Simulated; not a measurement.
# The cost of calculations on C5H9GaO

C5H9GaO (SMILES C#[C][Ga]([CH3])[CH2]OC) has 16 atoms, and is taken here as neutral and with spin multiplicity 1. A run at the CCSD(T)/def2-SVP level (161 basis functions) took 2.9 min, on 2 threads of an Intel Xeon at 2.5 GHz (Skylake/Cascade Lake). Every run below took under five minutes.

Neighbour distances: Ga–C 1.94 to 2.01 Å, C–O 1.40 to 1.41 Å, C–C 1.22 Å, C–H 1.08 to 1.11 Å. Single points, run with an electronic-structure code. Each run used 2 threads of an Intel Xeon at 2.5 GHz (Skylake/Cascade Lake).
- MP2 (def2-TZVPP, 360 functions; 15 frozen orbitals): 49 s; energy −2194.00442 hartree, correlation energy −1.29170 hartree
- CCSD(T) (def2-SVP, 161 functions; 15 frozen orbitals): 2.9 min; energy −2193.31785 hartree, correlation energy −1.16318 hartree

No cost ratio is given, since the runs differ in settings.

Another geometry was used too. Neighbour distances: Ga–C 1.98 to 2.08 Å, C–O 1.39 to 1.42 Å, C–C 1.21 Å, C–H 1.06 to 1.11 Å. Single point, computed with an electronic-structure code. Settings: def2-SVP (161 functions); no search from other starts. r²SCAN-D4 took 5.4 s on 2 threads of an Intel Xeon at 2.5 GHz (Skylake/Cascade Lake). Result: energy −2195.31247 hartree, HOMO–LUMO gap 3.47 eV.

The CCSD(T)/def2-SVP run was launched with `dft run input.yaml --threads 2 --pin off --max-ram 5220MiB --events-out events.jsonl --progress --plain --runs-dir runs`.

Times are wall-clock times, each measured once on a host shared with other jobs, which makes it rough. The program was a development build of December 2026, and later builds may differ in speed. Unless noted, its times include a search for a lower state from other starts. Results belong to these settings; their convergence is not shown here.
